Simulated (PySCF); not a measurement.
# C14H12: results and run times by method

C14H12 (SMILES CC1c2ccccc2-c2ccccc21) has 26 atoms, and is taken here as neutral and with spin multiplicity 1. An NMR calculation at the PBE0/pcSseg-1 level (298 basis functions) took 50 s in PySCF, on 2 threads of an Intel Xeon Platinum 8488C (Sapphire Rapids). Every run below took under a minute.

Neighbour distances: C–C 1.39 to 1.53 Å, C–H 1.09 to 1.11 Å. NMR calculations, run with PySCF 2.14.0 (with in-house routines). Settings: pcSseg-1 (298 functions); density fitting. Each run used 2 threads of an Intel Xeon Platinum 8488C (Sapphire Rapids).

| Method | Mean C shielding (ppm) | Mean H shielding (ppm) | HOMO–LUMO gap (eV) | Wall time | Notes |
| --- | --- | --- | --- | --- | --- |
| PBE0 | 62.7 | 25.52 | 5.31 | 50 s | also field gradients |
| mPW1PW91 | 61.8 | 25.58 | 5.32 | 47 s |  |

No ratio is drawn from the two times, since the runs differ in settings.

Times are wall-clock times, each measured once on a shared host, where other jobs can slow it. Results belong to these settings; their convergence is not shown here.
